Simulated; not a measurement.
Timings for C21H9N7S7: PBE, PBE0 and more

C21H9N7S7 (SMILES c1csc(-c2cnc(-c3cnc(-c4cnc(-c5cnc(-c6cnc(-c7cncs7)s6)s5)s4)s3)s2)n1) has 44 atoms, and is taken here as neutral and with spin multiplicity 1. A run at the PBE0-D4/def2-SVP level (563 basis functions) needed 15 s, on one NVIDIA H100 GPU and 2 threads of an AMD EPYC 7R13 (Zen 3), building on an earlier run. Every run below took under a minute.

Neighbour distances: C–S 1.73 to 1.77 Å, C–N 1.31 to 1.37 Å, C–C 1.38 to 1.44 Å, C–H 1.10 Å. Single points, run with an electronic-structure code. Settings: def2-SVP (563 functions); no search from other starts; density fitting; started from an earlier run. Each one ran with one NVIDIA H100 GPU and 2 threads of an AMD EPYC 7R13 (Zen 3).

Method     Energy (hartree)  HOMO–LUMO gap (eV)  Dipole (D)  Wall time  Notes
PBE-D4     −3972.07152       1.58                –           9.5 s
r²SCAN-D4  −3973.74009       1.69                4.67        13 s       also forces
PBE0-D4    −3972.27982       2.85                –           15 s

No ratio to PBE-D4 is drawn for r²SCAN-D4 or PBE0-D4, because of different settings or a start from an earlier run. A busy host probably lengthened the runs of PBE-D4 and PBE0-D4.

The PBE0-D4 run was launched with:
    dft run in.yaml --threads 2 --pin off --events-out ev --progress --plain --max-ram 32768MiB --backend cuda --devices 0, --max-vram 18GiB

Times are wall-clock times, each measured once on a shared host, where other jobs can slow it. Other jobs may have used the GPU too. The times of the program are those of a development build of December 2026. The results hold for the settings shown, and need not be converged.
